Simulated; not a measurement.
# How long does CCSD(T) take for C6H9Cl?

C6H9Cl (SMILES ClC=C1CCCC1) has 16 atoms, and is taken here as neutral and with spin multiplicity 1. A run at the CCSD(T)/def2-SVP level (147 basis functions) needed 32 s, on 4 threads of an Arm Neoverse V2.

Neighbour distances: C–Cl 1.75 Å, C–C 1.33 to 1.54 Å, C–H 1.09 to 1.11 Å. Single points, run with an electronic-structure code. Each run used 4 threads of an Arm Neoverse V2.

| Method | Basis | Energy (hartree) | Correlation energy (hartree) | Wall time | Notes |
| --- | --- | --- | --- | --- | --- |
| MP2 | def2-TZVPP (354 functions) | −693.21611 | −1.19041 | 13 s | 11 frozen orbitals |
| CCSD(T) | def2-SVP (147 functions) | −692.68226 | −1.06679 | 32 s | 11 frozen orbitals |

No ratio is drawn from the two times, since the runs differ in settings.

Another geometry was used too. Neighbour distances: C–Cl 1.73 Å, C–C 1.32 to 1.53 Å, C–H 1.08 to 1.09 Å. Single point, computed with an electronic-structure code. Settings: def2-SVP (147 functions); no search from other starts. r²SCAN-D4 took 1.9 s on 4 threads of an Arm Neoverse V2. Result: energy −693.75385 hartree.

The CCSD(T)/def2-SVP run was launched with `dft run input.yaml --threads 4 --pin off --max-ram 7830MiB --events-out events.jsonl --progress --plain --runs-dir runs`.

Times are wall-clock times, each measured once on a shared host, where other jobs can slow it. The program was a development build of December 2026, and later builds may differ in speed. Unless noted, its times include a search for a lower state from other starts. Results belong to these settings; their convergence is not shown here.
